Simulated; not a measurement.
# What r²SCAN and CCSD(T) cost for C4H10BF

C4H10BF (SMILES CCCB(C)F) has 16 atoms, and is taken here as neutral and with spin multiplicity 1. A run at the CCSD(T)/def2-SVP level (134 basis functions) needed 36 s, on 2 threads of an Arm Neoverse V1. Every run below took under a minute.

Neighbour distances: B–F 1.34 Å, C–C 1.52 to 1.53 Å, B–C 1.57 Å, C–H 1.10 to 1.11 Å. Single points, computed with an electronic-structure code. Each one ran with 2 threads of an Arm Neoverse V1.
- PBE0 (def2-SVPD, 203 functions; also forces): 8.4 s; energy −282.69429 hartree, HOMO–LUMO gap 8.30 eV, dipole 1.43 D
- MP2 (def2-TZVPP, 326 functions; 6 frozen orbitals): 12 s; energy −282.66129 hartree, correlation energy −1.05240 hartree
- CCSD(T) (def2-SVP, 134 functions; 6 frozen orbitals): 36 s; energy −282.22474 hartree, correlation energy −0.93655 hartree

No ratio to PBE0/def2-SVPD is drawn for MP2/def2-TZVPP or CCSD(T)/def2-SVP, since the runs differ in settings.

Another geometry was used too. Neighbour distances: B–F 1.33 Å, C–C 1.52 to 1.53 Å, B–C 1.58 to 1.59 Å, C–H 1.09 to 1.10 Å. Single point, computed with an electronic-structure code. Settings: def2-SVP (134 functions); no search from other starts. r²SCAN-D4 took 2.8 s on 2 threads of an Arm Neoverse V1. Result: energy −282.84130 hartree.

The CCSD(T)/def2-SVP run was launched with `dft run input.yaml --threads 2 --pin off --max-ram 4350MiB --events-out events.jsonl --progress --plain --runs-dir runs`.

Times are wall-clock times, each measured once on a shared host, where other jobs can slow it. The program was a development build of December 2026, and later builds may differ in speed. Unless noted, its times include a search for a lower state from other starts. Results belong to these settings; their convergence is not shown here.
